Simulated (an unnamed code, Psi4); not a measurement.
# The cost of calculations on C2H6NSi

C2H6NSi has 10 atoms, and is taken here as neutral and with spin multiplicity 2. A run at the MP2/def2-SVP level (90 basis functions) needed 2.7 s in Psi4, on 1 thread of an Intel Xeon Platinum 8488C (Sapphire Rapids).

Neighbour distances include: Si–N 1.72 Å, Si–C 1.86 Å, C–C 1.33 Å, Si–H 1.49 Å. Single point, computed with Psi4 1.11. Settings: def2-SVP (90 functions); unrestricted; density fitting; density fitting for correlation. MP2 (8 frozen orbitals) took 2.7 s on 1 thread of an Intel Xeon Platinum 8488C (Sapphire Rapids). Result: energy −422.86021 hartree, correlation energy −0.49104 hartree.

⟨S²⟩ of the unrestricted determinant reaches 0.98, against 0.75 for a pure spin state.

Another geometry was used too. Neighbour distances include: Si–N 1.73 Å, Si–C 1.84 Å, C–C 1.31 Å, Si–H 1.49 Å. Single point, run with the unnamed code. Settings: def2-SVP (90 functions); unrestricted; PBE. Result: energy −423.47264 hartree.

The MP2 run was launched with `python calc.py`.

Times are wall-clock times, each measured once on a shared host, where other jobs can slow it. Results belong to these settings; their convergence is not shown here.
